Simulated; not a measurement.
# What PBE and r²SCAN cost for LiBa6Nb2IrO12Cl2

The system is a periodic cell of composition LiBa6Nb2IrO12Cl2. A run at the r²SCAN level (24 atoms, 5×5×2 k mesh) finished in 3.9 min, on 1 thread of an Arm Neoverse V1.

Cell: 24 atoms, space group P3m1, edges of 5.957, 5.957 and 15.558 Å, angles of 90°, 90° and 120°, 19.92 Å³ per atom. Single points with forces, stress, populations and field gradients, run with an electronic-structure code. Settings: a 5×5×2 k mesh; no spin polarisation. Hardware for each run: 1 thread of an Arm Neoverse V1.
- PBE (plane waves to 420 eV with PAW): 2.1 min; gap 1.64 eV, pressure −2.1 GPa, largest force 0.440 eV/Å
- r²SCAN (plane waves to 500 eV with PAW): 3.9 min; gap 1.99 eV, pressure −4.0 GPa, largest force 0.760 eV/Å

No ratio is drawn from the two times, since the runs differ in settings.

The r²SCAN run was launched with `dft run input.yaml --threads 1 --pin off --max-ram 2560MiB --backend cpu --events-out ev --progress --plain --runs-dir out`.

Each time is the wall time of a single run on a host shared with other jobs, which makes it rough. The times of the program are those of a development build of December 2026. Gaps are read on the k mesh, which can miss the band edges. Results belong to these settings; their convergence is not shown here.
